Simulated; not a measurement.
Si2H6S at 12 levels of theory: results, times and hardware

Si2H6S has 9 atoms, and is taken here as neutral and with spin multiplicity 1. A run at the CCSD(T)/def2-TZVPP level (210 basis functions) took 42 s, on 2 threads of an Arm Neoverse V2. Every run below took under a minute.

Neighbour distances: Si–S 2.38 Å, Si–Si 2.38 Å, S–H 1.35 Å, Si–H 1.49 to 1.52 Å. The geometry need not be a minimum. Single points, run with an electronic-structure code. Each run used 2 threads of an Arm Neoverse V2.

Method     Basis                       Energy (hartree)  Correlation energy (hartree)  HOMO–LUMO gap (eV)  Wall time  Notes
LDA        def2-TZVPP (210 functions)  −977.01348        –                             –                   1.3 s
PBE-D4     def2-TZVPP (210 functions)  −980.28565        –                             –                   2.1 s
B97M-V     def2-TZVPP (210 functions)  −980.50919        –                             –                   10 s
r²SCAN-D4  def2-TZVPP (210 functions)  −980.67276        –                             –                   4.4 s
HF         STO-3G (33 functions)       −967.77958        –                             –                   0.10 s
B3LYP-D4   def2-TZVPP (210 functions)  −980.83557        –                             –                   2.7 s
PBE0-D4    def2-TZVPP (210 functions)  −980.37582        –                             5.05                3.1 s
ωB97M-V    def2-TZVPP (210 functions)  −980.67118        –                             –                   9.0 s
PBE-QIDH   def2-TZVPP (210 functions)  −980.10761        –                             –                   6.0 s      15 frozen orbitals
MP2        def2-QZVPP (390 functions)  −979.36143        −0.47938                      –                   16 s       15 frozen orbitals
RPA@PBE    def2-TZVPP (210 functions)  −979.65430        −0.85084                      –                   4.1 s      15 frozen orbitals
CCSD(T)    def2-TZVPP (210 functions)  −979.38166        −0.52861                      –                   42 s       15 frozen orbitals

At the same numerical settings on the same kind of machine, PBE-QIDH/def2-TZVPP took about 2.9 times as long as PBE-D4/def2-TZVPP, RPA@PBE/def2-TZVPP about 2.0 times and CCSD(T)/def2-TZVPP about 20 times. No ratio to PBE-D4/def2-TZVPP is drawn for MP2/def2-QZVPP, since the runs differ in settings.

The CCSD(T)/def2-TZVPP run was launched with:
    dft run in.yaml --threads 2 --pin off --events-out ev --progress --plain --max-ram 4352MiB

Times are wall-clock times, each measured once on a host shared with other jobs, which makes it rough. The times of the program are those of a development build of December 2026. Unless noted, its times include a search for a lower state from other starts. The results hold for the settings shown, and need not be converged.
